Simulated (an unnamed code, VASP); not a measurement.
# HfC: results and run times by method

The system is a crystal of composition HfC. A run at the HSE06 level (4 atoms, 6×6×4 k mesh) finished in 92 s in the unnamed code, on one NVIDIA H100 GPU and 2 threads of an AMD EPYC 7R13 (Zen 3).

Cell: 4 atoms, space group P6_3/mmc, edges of 3.343, 3.343 and 5.203 Å, angles of 90°, 90° and 120°, 12.59 Å³ per atom. Single points with forces and stress, run with the unnamed code. Settings: no spin polarisation.

| Method | Basis | k mesh | Gap (eV) | Pressure (GPa) | Wall time | Hardware | Notes |
| --- | --- | --- | --- | --- | --- | --- | --- |
| PBE | PAW, 420 eV | 6×6×4 | none | −0.6 | 1.4 s | 1 thread, Intel Xeon Platinum 8581C (Emerald Rapids) |  |
| r²SCAN | PAW, 500 eV | 9×9×5 | none | −2.7 | 11 s | 2 threads, Arm Neoverse V1 | also bands on a path |
| HSE06 | PAW, 420 eV | 6×6×4 | none | −3.2 | 92 s | 1 × NVIDIA H100 + 2 threads, AMD EPYC 7R13 (Zen 3) | also bands on a path |
| PBE0 | PAW, 420 eV | 6×6×4 | none | −3.3 | 30 s | 1 × NVIDIA H100 + 2 threads, AMD EPYC 7R13 (Zen 3) |  |

No ratio to PBE is drawn for r²SCAN, HSE06 or PBE0, since the runs differ in hardware and settings.

The cell is the same as above. Single points with forces and stress, computed with VASP 6.6.1. Settings: plane waves to 520 eV with PAW (C, Hf_pv); no spin polarisation.

| Method | k mesh | Gap (eV) | Pressure (GPa) | Hardware | Notes |
| --- | --- | --- | --- | --- | --- |
| LDA | 9×9×5 | none | −12.3 | 1 MPI rank, Intel Xeon Platinum 8259CL (Cascade Lake) |  |
| r²SCAN | 9×9×5 | none | −3.8 | 1 MPI rank, Intel Xeon Platinum 8259CL (Cascade Lake) |  |
| HSE06 | 6×6×4 | none | −6.0 | 4 MPI ranks, virtual AMD Turin | also fields on a grid |

The starting cell is the same as above. Relaxations of cell and atoms, computed with the unnamed code. Settings: plane waves to 420 eV with PAW; no spin polarisation.

| Method | k mesh | Relaxed volume (Å³/atom) | Gap (eV) | Wall time | Hardware | Notes |
| --- | --- | --- | --- | --- | --- | --- |
| PBE | 18×18×10 | 12.55 | none | 74 s | 1 thread, Intel Xeon Platinum 8581C (Emerald Rapids) |  |
| PBE0 | 6×6×4 | 12.43 | none | 3.0 min | 1 × NVIDIA H100 + 2 threads, AMD EPYC 7R13 (Zen 3) | also fields on a grid |

No ratio is drawn from the two times, since the runs differ in hardware and settings.

Starting cell: 4 atoms, space group P6_3/mmc, edges of 3.187, 3.187 and 5.498 Å, angles of 90°, 90° and 120°, 12.09 Å³ per atom. Relaxation of cell and atoms, computed with the unnamed code. Settings: plane waves to 500 eV with PAW; a 6×6×4 k mesh; no spin polarisation. r²SCAN took 20 s on 1 thread of an Intel Xeon Platinum 8488C (Sapphire Rapids). Result: relaxed volume 12.46 Å³/atom, no gap.

The r²SCAN (unnamed code, relaxation) run was launched with `dft run input.yaml --threads 1 --pin off --max-ram 2560MiB --backend cpu --events-out ev --progress --plain --runs-dir out`.

Each time is the wall time of a single run on a shared host, where other jobs can slow it. Other jobs may have used the GPU too. The times of the unnamed code are those of a development build of December 2026. The results hold for the settings shown, and need not be converged.
